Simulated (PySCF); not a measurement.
# Timings for C4H8OSi: OPBE and B3LYP

C4H8OSi (SMILES CC(=O)C=C[SiH3]) has 14 atoms, and is taken here as neutral and with spin multiplicity 1. A run at the B3LYP/def2-TZVP level (240 basis functions) needed 42 s in PySCF, on 1 thread of an Intel Xeon at 2.5 GHz. Every run below took under a minute.

Neighbour distances include: Si–C 1.87 Å, C–O 1.21 Å, C–C 1.34 to 1.51 Å, Si–H 1.49 to 1.50 Å. Single points, run with PySCF 2.14.0 (with in-house routines). Settings: density fitting. Hardware for each run: 1 thread of an Intel Xeon at 2.5 GHz.
- OPBE (cc-pVDZ, 128 functions): 29 s; energy −521.79768 hartree, HOMO–LUMO gap 2.79 eV, dipole 2.51 D
- B3LYP (def2-TZVP, 240 functions; continuum solvent, chloroform): 42 s; energy −522.06229 hartree, HOMO–LUMO gap 5.08 eV, dipole 3.75 D

No ratio is drawn from the two times, since the runs differ in settings.

Times are wall-clock times, each measured once on a host shared with other jobs, which makes it rough. The results hold for the settings shown, and need not be converged.
